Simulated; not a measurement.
BSnNH6OF: results and run times by method

BSnNH6OF (SMILES [NH3+]B[O][SnH2][F]) has 11 atoms, and is taken here with a charge of +1 and with spin multiplicity 1. A run at the r²SCAN-D4/def2-SVP level (112 basis functions) took 2.3 s, on 2 threads of an Arm Neoverse V1. Every run below took under ten seconds.

Neighbour distances include: Sn–F 1.97 Å, Sn–O 2.05 Å, B–O 1.28 Å, B–N 1.59 Å. Single points, computed with an electronic-structure code. Hardware for each run: 2 threads of an Arm Neoverse V1.

Method     Basis                     Energy (hartree)  Wall time  Notes
r²SCAN-D4  def2-SVP (112 functions)  −472.18956        2.3 s      no search from other starts; core potential
HF         STO-3G (53 functions)     −6216.76891       0.52 s

No cost ratio is given, since the runs differ in settings.

The r²SCAN-D4/def2-SVP run was launched with:
    dft run input.yaml --threads 2 --pin off --max-ram 4350MiB --events-out events.jsonl --progress --plain --runs-dir runs

Times are wall-clock times, each measured once on a host shared with other jobs, which makes it rough. The program was a development build of December 2026, and later builds may differ in speed. Unless noted, its times include a search for a lower state from other starts. Results belong to these settings; their convergence is not shown here.
